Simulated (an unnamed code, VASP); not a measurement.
The cost of calculations on LiHF2

The system is a crystal of composition LiHF2. A relaxation of cell and atoms at the r²SCAN+rVV10 level (4 atoms, 8×8×6 k mesh) finished in 4.6 min in VASP, with 1 MPI rank on an AMD EPYC 9R14 (Zen 4).

Starting cell: 4 atoms, space group P4/mmm, edges of 2.698, 2.698 and 3.620 Å, angles of 90°, 6.59 Å³ per atom. Relaxation of cell and atoms, run with VASP 6.6.1. Settings: plane waves to 600 eV with PAW (F, H, Li_sv); an 8×8×6 k mesh; no spin polarisation. r²SCAN+rVV10 took 4.6 min with 1 MPI rank on an AMD EPYC 9R14 (Zen 4). Result: relaxed volume 6.44 Å³/atom, gap 2.59 eV.

The time of r²SCAN+rVV10 includes a first step with PBE, which took 11 s.

Starting cell: 4 atoms, space group P4/mmm, edges of 2.901, 2.901 and 3.869 Å, angles of 90°, 8.14 Å³ per atom. Relaxation of cell and atoms, run with the unnamed code. Settings: plane waves to 420 eV with PAW; an 8×8×6 k mesh; no spin polarisation; PBEsol. Result: relaxed volume 6.59 Å³/atom, gap 2.01 eV.

Each step of the r²SCAN+rVV10 run was launched with:
    mpirun -np 1 vasp_std > vasp.out

Times are wall-clock times, each measured once on a shared host, where other jobs can slow it. The unnamed code was a development build of December 2026. Gaps are read on the k mesh, which can miss the band edges. The results hold for the settings shown, and need not be converged.
